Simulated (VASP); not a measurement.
# GaSbH2 at 2 levels of theory: results, times and hardware

The system is a slab of composition GaSbH2. A run at the r²SCAN level (4 atoms, 9×9×1 k mesh) took 10 min in VASP, with 1 MPI rank on an Intel Xeon Platinum 8488C (Sapphire Rapids).

Cell: 4 atoms, edges of 4.370, 4.370 and 32.000 Å, angles of 90°, 90° and 120°. Single points with forces and stress, run with VASP 6.6.1. Settings: a 9×9×1 k mesh; no spin polarisation.

| Method | Basis | Gap (eV) | Largest force (eV/Å) | Wall time | Hardware |
| --- | --- | --- | --- | --- | --- |
| PBE-D3(BJ) | PAW (Ga_d, H, Sb), 520 eV | 1.26 | 0.099 | 8.3 min | 1 MPI rank, AMD EPYC 7R43 (Zen 3) |
| r²SCAN | PAW (Ga_d, H, Sb), 440 eV | 1.57 | 0.173 | 10 min | 1 MPI rank, Intel Xeon Platinum 8488C (Sapphire Rapids) |

No cost ratio is given, since the runs differ in hardware and settings. The time of r²SCAN includes a first step with PBE, which took 2.1 min. A busy host probably lengthened the runs of PBE-D3(BJ) and r²SCAN.

Each step of the r²SCAN run was launched with `mpirun -np 1 vasp_std > vasp.out`.

Times are wall-clock times, each measured once on a host shared with other jobs, which makes it rough. Gaps lie between the cell's highest filled and lowest empty level on the k mesh. The results hold for the settings shown, and need not be converged.
